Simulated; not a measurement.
# How long does r²SCAN take for Li2BaMg2Si2?

The system is a crystal of composition Li2BaMg2Si2. A run at the r²SCAN level (7 atoms, 8×8×6 k mesh) took 63 s, on 1 thread of an Arm Neoverse V2. Every run below took under five minutes.

Starting cell: 7 atoms, space group C2/m, edges of 5.921, 5.921 and 4.510 Å, angles of 108.7°, 108.7° and 79.3°, 20.18 Å³ per atom. Relaxation of cell and atoms, run with an electronic-structure code. Settings: plane waves to 420 eV with PAW; a 3×3×4 k mesh; no spin polarisation. PBE took 48 s on 1 thread of an Arm Neoverse V2. Result: relaxed volume 30.19 Å³/atom, no gap.

Another cell: 7 atoms, space group C2/m, edges of 6.272, 6.272 and 7.759 Å, angles of 124.6°, 124.6° and 42.8°, 23.48 Å³ per atom. Single point with forces and stress, run with an electronic-structure code. Settings: plane waves to 500 eV with PAW; an 8×8×6 k mesh; no spin polarisation. r²SCAN took 63 s on 1 thread of an Arm Neoverse V2. Result: no gap, pressure 0.0 GPa, largest force 0.110 eV/Å.

The r²SCAN run was launched with `dft run input.yaml --threads 1 --pin off --max-ram 2560MiB --backend cpu --events-out ev --progress --plain --runs-dir out`.

Each time is the wall time of a single run on a host shared with other jobs, which makes it rough. The times of the program are those of a development build of December 2026. The results hold for the settings shown, and need not be converged.
